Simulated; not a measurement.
# SiH2BrF3 at 12 levels of theory: results, times and hardware

SiH2BrF3 has 7 atoms, and is taken here as neutral and with spin multiplicity 1. A run at the CCSD(T)/def2-TZVPP level (211 basis functions) needed 80 s, on 8 threads of an Arm Neoverse V1. Every run below took under five minutes.

Neighbour distances: Si–F 1.57 to 1.58 Å, Br–H 1.42 Å, Si–H 1.46 Å. No bond of normal length joins SiHF3 and HBr, which come within 2.43 Å. The geometry need not be a minimum. Single points, run with an electronic-structure code. Each one ran with 8 threads of an Arm Neoverse V1.

| Method | Basis | Energy (hartree) | Correlation energy (hartree) | HOMO–LUMO gap (eV) | Wall time | Notes |
| --- | --- | --- | --- | --- | --- | --- |
| LDA | def2-TZVPP (211 functions) | −3158.10126 | – | – | 0.50 s |  |
| PBE-D4 | def2-TZVPP (211 functions) | −3163.91293 | – | – | 0.85 s |  |
| B97M-V | def2-TZVPP (211 functions) | −3164.09202 | – | – | 3.4 s |  |
| r²SCAN-D4 | def2-TZVPP (211 functions) | −3164.57661 | – | – | 1.9 s |  |
| HF | STO-3G (44 functions) | −3125.58566 | – | – | 0.10 s |  |
| B3LYP-D4 | def2-TZVPP (211 functions) | −3164.79658 | – | – | 1.1 s |  |
| PBE0-D4 | def2-TZVPP (211 functions) | −3164.03154 | – | 8.67 | 1.3 s |  |
| ωB97M-V | def2-TZVPP (211 functions) | −3164.50215 | – | – | 3.9 s |  |
| B2PLYP | def2-TZVPP (211 functions) | −3164.08444 | – | – | 2.5 s | 17 frozen orbitals |
| MP2 | def2-QZVPP (390 functions) | −3162.83109 | −1.55539 | – | 7.5 s | 17 frozen orbitals |
| RPA@PBE | def2-TZVPP (211 functions) | −3162.87526 | −1.74266 | – | 2.2 s | 17 frozen orbitals |
| CCSD(T) | def2-TZVPP (211 functions) | −3162.40478 | −1.20342 | – | 80 s | 17 frozen orbitals |

On like hardware and at like settings, B2PLYP/def2-TZVPP took about 0.72 times as long as B97M-V/def2-TZVPP, RPA@PBE/def2-TZVPP about 0.66 times and CCSD(T)/def2-TZVPP about 23 times. A ratio under one can come from fewer iterations or a quieter host. No ratio to B97M-V/def2-TZVPP is drawn for MP2/def2-QZVPP, since the runs differ in settings.

The CCSD(T)/def2-TZVPP run was launched with `dft run in.yaml --threads 8 --pin off --events-out ev --progress --plain --max-ram 19148MiB`.

Each time is the wall time of a single run on a shared host, where other jobs can slow it. The times of the program are those of a development build of December 2026. Unless noted, its times include a search for a lower state from other starts. Results belong to these settings; their convergence is not shown here.
